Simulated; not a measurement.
# Timings for Zn27HS27: PBE, HSE06 and more

The system is a supercell of composition Zn27HS27 with a charge of −1 per cell. A run at the HSE06 level (55 atoms, 1×1×1 shifted k mesh) finished in 16 s, on one NVIDIA H100 GPU and 2 threads of an AMD EPYC 7R13 (Zen 3). Every run below took under a minute.

Cell: 55 atoms, edges of 11.548 Å, angles of 60°, 19.80 Å³ per atom. Single points with forces, run with an electronic-structure code. Settings: no spin polarisation. Hardware for each run: one NVIDIA H100 GPU and 2 threads of an AMD EPYC 7R13 (Zen 3).

| Method | Basis | k mesh | Gap (eV) | Largest force (eV/Å) | Wall time |
| --- | --- | --- | --- | --- | --- |
| PBE | PAW (an earlier set), 420 eV | 2×2×2 shifted | 1.88 | 0.124 | 3.0 s |
| r²SCAN | PAW (an earlier set), 500 eV | 1×1×1 shifted | 2.58 | 0.120 | 3.2 s |
| HSE06 | PAW (an earlier set), 420 eV | 1×1×1 shifted | 3.27 | 0.068 | 16 s |

No ratio to PBE is drawn for r²SCAN or HSE06, since the runs differ in settings.

Each time is the wall time of a single run on a shared host, where other jobs can slow it. Other jobs may have used the GPU too. The times of the program are those of a development build of December 2026. Gaps lie between the cell's highest filled and lowest empty level on the k mesh. The results hold for the settings shown, and need not be converged.
